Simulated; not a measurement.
# GaB2N3: results and run times by method

The system is a crystal of composition GaB2N3. A run at the HSE06 level (6 atoms, 6×6×2 k mesh) needed 18 s, on 4 threads of an Arm Neoverse V2. Every run below took under a minute.

Cell: 6 atoms, space group P3m1, edges of 2.774, 2.774 and 6.879 Å, angles of 90°, 90° and 120°, 7.64 Å³ per atom. Single points with forces, stress and bands on a path, computed with an electronic-structure code. Settings: no spin polarisation. Each one ran with 4 threads of an Arm Neoverse V2.
- PBE (plane waves to 420 eV with PAW; 12×12×4 mesh; also fields on a grid): 3.1 s; gap 2.76 eV, pressure 5.5 GPa, largest force 0.380 eV/Å
- r²SCAN (plane waves to 500 eV with PAW; 12×12×4 mesh): 5.1 s; gap 3.21 eV, pressure 0.0 GPa, largest force 0.002 eV/Å
- HSE06 (plane waves to 420 eV with PAW; 6×6×2 mesh; also fields on a grid): 18 s; gap 3.96 eV, pressure −2.4 GPa, largest force 0.126 eV/Å
- PBE0 (plane waves to 420 eV with PAW; 6×6×2 mesh): 17 s; gap 4.72 eV, pressure −2.4 GPa, largest force 0.127 eV/Å

No ratio to PBE is drawn for r²SCAN, HSE06 or PBE0, since the runs differ in settings.

Starting cell: 6 atoms, space group P3m1, edges of 2.789, 2.789 and 6.930 Å, angles of 90°, 90° and 120°, 7.78 Å³ per atom. Relaxation of cell and atoms, computed with an electronic-structure code. Settings: plane waves to 500 eV with PAW; a 12×12×4 k mesh; no spin polarisation. r²SCAN took 21 s on 4 threads of an Arm Neoverse V2. Result: relaxed volume 7.64 Å³/atom, gap 3.21 eV.

The HSE06 run was launched with `dft run input.yaml --threads 4 --pin off --max-ram 6451MiB --backend cpu --events-out ev --progress --plain --runs-dir out`.

Each time is the wall time of a single run on a shared host, where other jobs can slow it. The times of the program are those of a development build of December 2026. Gaps are read on the k mesh, which can miss the band edges. Results belong to these settings; their convergence is not shown here.
